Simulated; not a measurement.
# How long does r²SCAN take for Au3B?

The system is a crystal of composition Au3B. A relaxation of cell and atoms at the r²SCAN level (8 atoms, 6×6×12 k mesh) took 60 s, on 2 threads of an Intel Xeon 6975P-C (Granite Rapids). Every run below took under five minutes.

Starting cell: 8 atoms, space group P6_3/mmc, edges of 7.236, 7.236 and 2.924 Å, angles of 90°, 90° and 120°, 16.57 Å³ per atom. Relaxation of cell and atoms, computed with an electronic-structure code. Settings: plane waves to 500 eV with PAW; a 6×6×12 k mesh; no spin polarisation. r²SCAN took 60 s on 2 threads of an Intel Xeon 6975P-C (Granite Rapids). Result: relaxed volume 16.64 Å³/atom, no gap.

Starting cell: 8 atoms, space group P6_3/mmc, edges of 7.112, 7.112 and 2.935 Å, angles of 90°, 90° and 120°, 16.07 Å³ per atom. Relaxation of cell and atoms, run with an electronic-structure code. Settings: plane waves to 420 eV with PAW; a 6×6×12 k mesh; no spin polarisation. PBEsol took 61 s on 2 threads of an Intel Xeon Platinum 8375C (Ice Lake). Result: relaxed volume 16.17 Å³/atom, no gap.

The r²SCAN run was launched with `dft run input.yaml --threads 2 --pin off --max-ram 5120MiB --backend cpu --events-out ev --progress --plain --runs-dir out`.

Each time is the wall time of a single run on a shared host, where other jobs can slow it. The times of the program are those of a development build of December 2026. The results hold for the settings shown, and need not be converged.
